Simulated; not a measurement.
# The cost of calculations on Rb2Te3

The system is a crystal of composition Rb2Te3. A run at the PBE0 level (20 atoms, 2×2×6 k mesh) needed 15 min, on 6 threads of an Intel Xeon 6975P-C (Granite Rapids).

Starting cell: 20 atoms, space group Pnma, edges of 16.247, 10.753 and 4.792 Å, angles of 90°, 41.86 Å³ per atom. Relaxations of cell and atoms, run with an electronic-structure code. Settings: a 2×4×6 k mesh; no spin polarisation.
- PBE (plane waves to 420 eV with PAW): 6.4 min on 4 threads of an Arm Neoverse V1; relaxed volume 42.22 Å³/atom, gap 0.70 eV
- r²SCAN (plane waves to 500 eV with PAW): 8.1 min on 4 threads of an Arm Neoverse V2; relaxed volume 41.84 Å³/atom, gap 0.91 eV

No ratio is drawn from the two times, since the runs differ in hardware and settings.

Another cell: 20 atoms, space group Pnma, edges of 16.243, 10.724 and 4.811 Å, angles of 90°, 41.90 Å³ per atom. Single point with forces, stress, DOS, Bader charges, populations and fields on a grid, run with an electronic-structure code. Settings: plane waves to 420 eV with PAW (an earlier set); a 2×2×6 k mesh; no spin polarisation. PBE0 took 15 min on 6 threads of an Intel Xeon 6975P-C (Granite Rapids). Result: gap 2.04 eV, pressure −0.2 GPa, largest force 0.244 eV/Å.

The PBE0 run was launched with `dft run input.yaml --threads 6 --pin off --max-ram 14336MiB --backend cpu --events-out ev --progress --plain --runs-dir out`.

Times are wall-clock times, each measured once on a host shared with other jobs, which makes it rough. The program was a development build of December 2026, and later builds may differ in speed. Gaps are read on the k mesh, which can miss the band edges. The results hold for the settings shown, and need not be converged.
